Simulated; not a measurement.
Au3H4 at 3 levels of theory: results, times and hardware

Au3H4 has 7 atoms, and is taken here with a charge of −1 and with spin multiplicity 3, which need not be its ground state. A run at the PBE0-D4/def2-TZVPD level (165 basis functions) took 94 s, on 4 threads of an Arm Neoverse V1. Every run below took under five minutes.

Neighbour distances: Au–Au 2.84 Å, Au–H 1.60 to 1.83 Å. Single points, computed with an electronic-structure code. Settings: def2-TZVPD (165 functions); unrestricted; no search from other starts; core potential. Each one ran with 4 threads of an Arm Neoverse V1.

Method     Energy (hartree)  Wall time  Notes
PBE-D4     −409.74746        8.0 s      started from an earlier run
r²SCAN-D4  −409.79909        30 s       started from an earlier run
PBE0-D4    −409.58940        94 s

No ratio to PBE-D4 is drawn for r²SCAN-D4 or PBE0-D4, because of different settings or a start from an earlier run. The highest filled level lies above zero in at least one run, where the extra charge is then held only by the finite basis.

The PBE0-D4 run was launched with:
    dft run in.yaml --threads 4 --pin off --events-out ev --progress --plain --max-ram 3916MiB

Times are wall-clock times, each measured once on a shared host, where other jobs can slow it. The program was a development build of December 2026, and later builds may differ in speed. Results belong to these settings; their convergence is not shown here.
